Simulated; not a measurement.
# What PBE and CCSD(T) cost for PdI2

PdI2 has 3 atoms, and is taken here as neutral and with spin multiplicity 1. A run at the CCSD(T)/def2-TZVPP level (156 basis functions) needed 57 s, on 4 threads of an Arm Neoverse N1, building on an earlier run.

Neighbour distances: I–I 2.80 Å, Pd–I 2.43 Å. Single points, computed with an electronic-structure code. Settings: no search from other starts; core potential; started from an earlier run. Hardware for each run: 4 threads of an Arm Neoverse N1.

| Method | Basis | Energy (hartree) | Correlation energy (hartree) | HOMO–LUMO gap (eV) | Dipole (D) | Wall time | Notes |
| --- | --- | --- | --- | --- | --- | --- | --- |
| LDA | def2-TZVP (140 functions) | −722.30757 | – | 0.65 | – | 1.1 s |  |
| PBE-D4 | def2-TZVP (140 functions) | −723.35848 | – | 0.67 | 2.17 | 2.5 s | also forces |
| r²SCAN-D4 | def2-TZVP (140 functions) | −723.62317 | – | 0.83 | – | 4.1 s |  |
| CAM-B3LYP-D4 | def2-TZVP (140 functions) | −723.30880 | – | 4.51 | – | 3.6 s |  |
| PBE0-D4 | def2-TZVP (140 functions) | −723.36688 | – | 2.41 | – | 3.3 s |  |
| CCSD(T) | def2-TZVPP (156 functions) | −721.98165 | −1.61606 | – | – | 57 s | 8 frozen orbitals |

No ratio to PBE-D4/def2-TZVP is drawn for the higher levels, since the runs differ in settings.

The CCSD(T)/def2-TZVPP run was launched with `dft run in.yaml --threads 4 --pin off --events-out ev --progress --plain --max-ram 3916MiB`.

Times are wall-clock times, each measured once on a shared host, where other jobs can slow it. The times of the program are those of a development build of December 2026. The results hold for the settings shown, and need not be converged.
